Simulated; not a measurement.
# The cost of calculations on CH2FSn

CH2FSn has 5 atoms, and is taken here with a charge of +1 and with spin multiplicity 3, which need not be its ground state. A run at the PBE0/def2-TZVPD level (151 basis functions) took 12 s, on 2 threads of an Intel Xeon Platinum 8259CL (Cascade Lake). Every run below took under a minute.

Neighbour distances: Sn–F 2.30 Å, Sn–C 2.16 Å, C–F 1.46 Å, C–H 1.09 Å. Single point, computed with an electronic-structure code. Settings: def2-TZVPD (151 functions); unrestricted; core potential. PBE0 took 12 s on 2 threads of an Intel Xeon Platinum 8259CL (Cascade Lake). Result: energy −352.98253 hartree.

Another geometry was used too. Neighbour distances: Sn–F 2.38 Å, Sn–C 2.27 Å, C–F 1.49 Å, C–H 1.11 Å. Single point, run with an electronic-structure code. Settings: def2-SVP (64 functions); unrestricted; no search from other starts; core potential. r²SCAN-D4 took 1.8 s on 2 threads of an Intel Xeon Platinum 8259CL (Cascade Lake). Result: energy −352.95523 hartree.

The PBE0/def2-TZVPD run was launched with `dft run input.yaml --threads 2 --pin off --max-ram 4350MiB --events-out events.jsonl --progress --plain --runs-dir runs`.

Times are wall-clock times, each measured once on a host shared with other jobs, which makes it rough. The program was a development build of December 2026, and later builds may differ in speed. Unless noted, its times include a search for a lower state from other starts. Results belong to these settings; their convergence is not shown here.
